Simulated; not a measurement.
# How long does r²SCAN take for SnSiH5Cl?

SnSiH5Cl has 8 atoms, and is taken here as neutral and with spin multiplicity 1. A run at the r²SCAN-D4/def2-SVP level (87 basis functions) took 1.4 s, on 2 threads of an Arm Neoverse V2.

Neighbour distances include: Sn–Cl 2.74 Å, Sn–Si 2.61 Å, Sn–H 1.81 Å, Cl–H 1.27 Å. Single points, run with an electronic-structure code. Each one ran with 2 threads of an Arm Neoverse V2.

| Method | Basis | Energy (hartree) | Wall time | Notes |
| --- | --- | --- | --- | --- |
| r²SCAN-D4 | def2-SVP (87 functions) | −966.74852 | 1.4 s | no search from other starts; core potential |
| HF | STO-3G (50 functions) | −6706.31155 | 0.30 s |  |

No cost ratio is given, since the runs differ in settings.

The r²SCAN-D4/def2-SVP run was launched with `dft run input.yaml --threads 2 --pin off --max-ram 4350MiB --events-out events.jsonl --progress --plain --runs-dir runs`.

Times are wall-clock times, each measured once on a shared host, where other jobs can slow it. The times of the program are those of a development build of December 2026. Unless noted, its times include a search for a lower state from other starts. Results belong to these settings; their convergence is not shown here.
